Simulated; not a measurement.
The cost of calculations on BeF

BeF has 2 atoms, and is taken here with a charge of +1 and with spin multiplicity 5, which need not be its ground state. A run at the CCSD(T)/def2-QZVPP level (93 basis functions) took 9.5 s, on 4 threads of an Arm Neoverse V2.

Neighbour distances: Be–F 1.91 Å. Single points, computed with an electronic-structure code. Settings: def2-QZVPP (93 functions); unrestricted.

Method   Energy (hartree)  Correlation energy (hartree)  Wall time  Hardware                    Notes
BLYP     −113.63117        –                             7.0 s      1 thread, Arm Neoverse V2
PBE      −113.51720        –                             6.0 s      1 thread, Arm Neoverse V2
B97M-V   −113.62546        –                             12 s       1 thread, Arm Neoverse V2
r²SCAN   −113.60321        –                             4.6 s      1 thread, Arm Neoverse V2
HF       −113.28975        –                             2.0 s      1 thread, Arm Neoverse V2
B3LYP    −113.65125        –                             2.1 s      1 thread, Arm Neoverse V2
PBE0     −113.53732        –                             2.0 s      1 thread, Arm Neoverse V2
ωB97M-V  −113.60841        –                             9.0 s      1 thread, Arm Neoverse V2
B2PLYP   −113.58773        –                             3.3 s      1 thread, Arm Neoverse V2   2 frozen orbitals
CCSD(T)  −113.47488        −0.18513                      9.5 s      4 threads, Arm Neoverse V2  2 frozen orbitals

No ratio to PBE is drawn for the higher levels, because of different hardware or searches for a lower state.

The CCSD(T) run was launched with:
    dft run in.yaml --threads 4 --pin off --events-out ev --progress --plain --max-ram 9574MiB

Times are wall-clock times, each measured once on a host shared with other jobs, which makes it rough. The program was a development build of December 2026, and later builds may differ in speed. Unless noted, its times include a search for a lower state from other starts. Results belong to these settings; their convergence is not shown here.
